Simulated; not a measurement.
Timings for Na5: PBE, PBE0 and more

Na5 has 5 atoms, and is taken here as neutral and with spin multiplicity 2. A run at the PBE0/def2-TZVP level (160 basis functions) took 13 s, on 4 threads of an Arm Neoverse V1, building on an earlier run.

Neighbour distances: Na–Na 3.36 to 3.68 Å. Single points, computed with an electronic-structure code. Settings: def2-TZVP (160 functions); unrestricted; no search from other starts; started from an earlier run. Each run used 4 threads of an Arm Neoverse V1.

Method  Energy (hartree)  Wall time
PBE     −810.88426        6.5 s
r²SCAN  −811.29250        26 s
PBE0    −810.94959        13 s

No ratio to PBE is drawn for r²SCAN or PBE0, because of a start from an earlier run.

The PBE0 run was launched with:
    dft run in.yaml --threads 4 --pin off --events-out ev --progress --plain --max-ram 3916MiB

Times are wall-clock times, each measured once on a shared host, where other jobs can slow it. The program was a development build of December 2026, and later builds may differ in speed. The results hold for the settings shown, and need not be converged.
